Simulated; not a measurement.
# What r²SCAN and CCSD(T) cost for C5H6O2S2

C5H6O2S2 (SMILES COc1sc(=O)sc1C) has 15 atoms, and is taken here as neutral and with spin multiplicity 1. A run at the CCSD(T)/def2-SVP level (164 basis functions) needed 86 s, on 4 threads of an Arm Neoverse V1.

Neighbour distances: C–S 1.76 to 1.82 Å, C–O 1.21 to 1.43 Å, C–C 1.37 to 1.50 Å, C–H 1.11 Å. Single points, run with an electronic-structure code. Hardware for each run: 4 threads of an Arm Neoverse V1.
- PBE0 (def2-SVPD, 248 functions; also forces): 13 s; energy −1139.82242 hartree, HOMO–LUMO gap 5.40 eV, dipole 4.53 D
- MP2 (def2-TZVPP, 385 functions; 17 frozen orbitals): 20 s; energy −1139.36488 hartree, correlation energy −1.62650 hartree
- CCSD(T) (def2-SVP, 164 functions; 17 frozen orbitals): 86 s; energy −1138.46954 hartree, correlation energy −1.41051 hartree

No ratio to PBE0/def2-SVPD is drawn for MP2/def2-TZVPP or CCSD(T)/def2-SVP, since the runs differ in settings.

Another geometry was used too. Neighbour distances: C–S 1.76 to 1.78 Å, C–O 1.19 to 1.41 Å, C–C 1.34 to 1.49 Å, C–H 1.09 Å. Single point, run with an electronic-structure code. Settings: def2-SVP (164 functions); no search from other starts. r²SCAN-D4 took 3.3 s on 4 threads of an Arm Neoverse V1. Result: energy −1140.21995 hartree.

The CCSD(T)/def2-SVP run was launched with `dft run input.yaml --threads 4 --pin off --max-ram 7830MiB --events-out events.jsonl --progress --plain --runs-dir runs`.

Each time is the wall time of a single run on a shared host, where other jobs can slow it. The times of the program are those of a development build of December 2026. Unless noted, its times include a search for a lower state from other starts. Results belong to these settings; their convergence is not shown here.
